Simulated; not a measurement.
# How long does CCSD(T) take for C4HF4NO?

C4HF4NO (SMILES Fc1cnc(C(F)(F)F)o1) has 11 atoms, and is taken here as neutral and with spin multiplicity 1. A run at the CCSD(T)/def2-SVP level (145 basis functions) finished in 2.6 min, on 2 threads of an Intel Xeon at 2.5 GHz (Skylake/Cascade Lake). Every run below took under five minutes.

Neighbour distances include: C–F 1.31 to 1.35 Å, C–O 1.35 to 1.37 Å, C–N 1.30 to 1.39 Å, C–C 1.37 to 1.51 Å. Single points, run with an electronic-structure code. Hardware for each run: 2 threads of an Intel Xeon at 2.5 GHz (Skylake/Cascade Lake).

| Method | Basis | Energy (hartree) | Correlation energy (hartree) | Wall time | Notes |
| --- | --- | --- | --- | --- | --- |
| MP2 | def2-TZVPP (324 functions) | −681.39517 | −2.02884 | 42 s | 10 frozen orbitals |
| CCSD(T) | def2-SVP (145 functions) | −680.19191 | −1.65193 | 2.6 min | 10 frozen orbitals |

No cost ratio is given, since the runs differ in settings.

Another geometry was used too. Neighbour distances include: C–F 1.31 to 1.34 Å, C–O 1.34 to 1.35 Å, C–N 1.29 to 1.36 Å, C–C 1.36 to 1.50 Å. Single point, run with an electronic-structure code. Settings: def2-SVP (145 functions); no search from other starts. r²SCAN-D4 took 6.9 s on 2 threads of an Intel Xeon at 2.5 GHz (Skylake/Cascade Lake). Result: energy −681.51761 hartree, HOMO–LUMO gap 5.02 eV.

The CCSD(T)/def2-SVP run was launched with `dft run input.yaml --threads 2 --pin off --max-ram 5220MiB --events-out events.jsonl --progress --plain --runs-dir runs`.

Times are wall-clock times, each measured once on a shared host, where other jobs can slow it. The program was a development build of December 2026, and later builds may differ in speed. Unless noted, its times include a search for a lower state from other starts. Results belong to these settings; their convergence is not shown here.
